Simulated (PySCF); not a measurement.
# How long does B3LYP take for NdSF?

NdSF has 3 atoms, and is taken here with a charge of −1 and with spin multiplicity 1. A run at the B3LYP level (63 basis functions) needed 1.6 s in PySCF, on 2 threads of an Arm Neoverse V2, building on an earlier run. Every run below took under ten seconds.

Neighbour distances: Nd–S 2.62 Å, Nd–F 2.22 Å. Single points with forces, computed with PySCF 2.14.0. Settings: Nd lcecp-0-SVP with ECP50, S def2-SVP, F def2-SVP (63 functions); density fitting; 4 f electrons in the core, outside the multiplicity; started from an earlier run. Each one ran with 2 threads of an Arm Neoverse V2.
- M06-L: 2.5 s; energy −525.72511 hartree, HOMO–LUMO gap 1.38 eV
- B3LYP: 1.6 s; energy −525.76798 hartree, HOMO–LUMO gap 1.69 eV

No cost ratio is given, because of a start from an earlier run. The highest filled level lies above zero in at least one run, where the extra charge is then held only by the finite basis.

The B3LYP run was launched with `OMP_NUM_THREADS=2 python run.py`.

Each time is the wall time of a single run on a shared host, where other jobs can slow it. The results hold for the settings shown, and need not be converged.
